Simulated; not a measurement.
# Li32PF31: results and run times by method

The system is a supercell of composition Li32PF31 with a charge of −1 per cell. A relaxation of the atoms at the HSE06 level (64 atoms, 1×1×1 shifted k mesh) took 23 s, on one NVIDIA GB300 GPU and 8 threads of an Arm Neoverse V2. Every run below took under a minute.

Starting cell: 64 atoms, edges of 8.015 Å, angles of 90°, 8.05 Å³ per atom. Relaxation of the atoms, run with an electronic-structure code. Further output: populations and analysis of states. Settings: plane waves to 420 eV with PAW; a 1×1×1 shifted k mesh; spin-polarised; symmetry off. HSE06 took 23 s on one NVIDIA GB300 GPU and 8 threads of an Arm Neoverse V2. Result: gap 2.06 eV, net moment 1.00 μB.

Starting cell: 64 atoms, edges of 8.015 Å, angles of 90°, 8.05 Å³ per atom. Its atoms' positions may differ from those above. Relaxation of the atoms, computed with an electronic-structure code. Further output: populations. Settings: plane waves to 420 eV with PAW; a 1×1×1 shifted k mesh; spin-polarised; symmetry off. PBEsol took 9.9 s on one NVIDIA GB300 GPU and 8 threads of an Arm Neoverse V2. Result: gap 0.56 eV, net moment 1.00 μB.

The HSE06 run was launched with `dft run in.yaml --threads 8 --pin off --max-ram 118750MiB --runs-dir r --events-out ev --progress --plain --backend cuda --devices 0,`.

Each time is the wall time of a single run on a shared host, where other jobs can slow it. Other jobs may have used the GPU too. The program was a development build of December 2026, and later builds may differ in speed. With spin, its times can include a search for a lower state. Gaps lie between the cell's highest filled and lowest empty level on the k mesh. The 1×1×1 mesh is coarse, and a denser one would cost more. The results hold for the settings shown, and need not be converged.
